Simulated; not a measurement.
# Timings for C5H9N: HF and r²SCAN

C5H9N (SMILES CNC1C=CC1) has 15 atoms, and is taken here as neutral and with spin multiplicity 1. A run at the r²SCAN-D4/def2-SVP level (129 basis functions) finished in 2.2 s, on 2 threads of an Intel Xeon Platinum 8375C (Ice Lake).

Neighbour distances: C–N 1.44 to 1.45 Å, C–C 1.33 to 1.57 Å, N–H 1.02 Å, C–H 1.07 to 1.10 Å. Single points, run with an electronic-structure code. Hardware for each run: 2 threads of an Intel Xeon Platinum 8375C (Ice Lake).

| Method | Basis | Energy (hartree) | HOMO–LUMO gap (eV) | Wall time | Notes |
| --- | --- | --- | --- | --- | --- |
| r²SCAN-D4 | def2-SVP (129 functions) | −250.28789 | 4.62 | 2.2 s | no search from other starts |
| HF | STO-3G (39 functions) | −245.92932 | – | 0.30 s |  |

No cost ratio is given, since the runs differ in settings.

The r²SCAN-D4/def2-SVP run was launched with `dft run input.yaml --threads 2 --pin off --max-ram 5220MiB --events-out events.jsonl --progress --plain --runs-dir runs`.

Times are wall-clock times, each measured once on a host shared with other jobs, which makes it rough. The program was a development build of December 2026, and later builds may differ in speed. Unless noted, its times include a search for a lower state from other starts. The results hold for the settings shown, and need not be converged.
